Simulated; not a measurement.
# MoSe4 at 3 levels of theory: results, times and hardware

MoSe4 has 5 atoms, and is taken here with a charge of −1 and with spin multiplicity 2. A run at the PBE0-D4/def2-TZVPD level (268 basis functions) finished in 28 s, on 4 threads of an Arm Neoverse V2. Every run below took under a minute.

Neighbour distances: Mo–Se 2.25 to 2.45 Å, Se–Se 2.36 Å. Single points, computed with an electronic-structure code. Settings: def2-TZVPD (268 functions); unrestricted; no search from other starts; core potential. Each one ran with 4 threads of an Arm Neoverse V2.

| Method | Energy (hartree) | Wall time | Notes |
| --- | --- | --- | --- |
| PBE-D4 | −9673.33060 | 13 s | started from an earlier run |
| r²SCAN-D4 | −9674.71657 | 27 s | started from an earlier run |
| PBE0-D4 | −9673.56941 | 28 s |  |

No ratio to PBE-D4 is drawn for r²SCAN-D4 or PBE0-D4, because of different settings or a start from an earlier run.

The PBE0-D4 run was launched with `dft run in.yaml --threads 4 --pin off --events-out ev --progress --plain --max-ram 4787MiB`.

Times are wall-clock times, each measured once on a shared host, where other jobs can slow it. The program was a development build of December 2026, and later builds may differ in speed. Results belong to these settings; their convergence is not shown here.
